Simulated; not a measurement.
# C6NO5SW at 4 levels of theory: results, times and hardware

C6NO5SW has 14 atoms, and is taken here with a charge of −1 and with spin multiplicity 3, which need not be its ground state. A run at the MP2/def2-SVPD level (317 basis functions) needed 72 s, on 4 threads of an Arm Neoverse V1, building on an earlier run. Every run below took under five minutes.

Neighbour distances include: W–N 2.13 Å, W–C 2.03 to 2.10 Å, C–S 1.62 Å, C–O 1.17 to 1.18 Å. Single points, run with an electronic-structure code. Settings: unrestricted; no search from other starts; core potential; started from an earlier run. Each run used 4 threads of an Arm Neoverse V1.
- PBE-D4 (def2-SVP, 218 functions): 32 s; energy −1123.55470 hartree
- r²SCAN-D4 (def2-SVP, 218 functions): 73 s; energy −1124.02436 hartree
- PBE0-D4 (def2-SVP, 218 functions): 24 s; energy −1123.46229 hartree
- MP2 (def2-SVPD, 317 functions; 17 frozen orbitals): 72 s; energy −1121.79740 hartree, correlation energy −2.42743 hartree

No ratio to PBE-D4/def2-SVP is drawn for r²SCAN-D4/def2-SVP, PBE0-D4/def2-SVP or MP2/def2-SVPD, because of different settings or a start from an earlier run. The highest filled level lies above zero in at least one run, where the extra charge is then held only by the finite basis.

The MP2/def2-SVPD run was launched with `dft run in.yaml --threads 4 --pin off --events-out ev --progress --plain --max-ram 6963MiB`.

Times are wall-clock times, each measured once on a shared host, where other jobs can slow it. The program was a development build of December 2026, and later builds may differ in speed. Results belong to these settings; their convergence is not shown here.
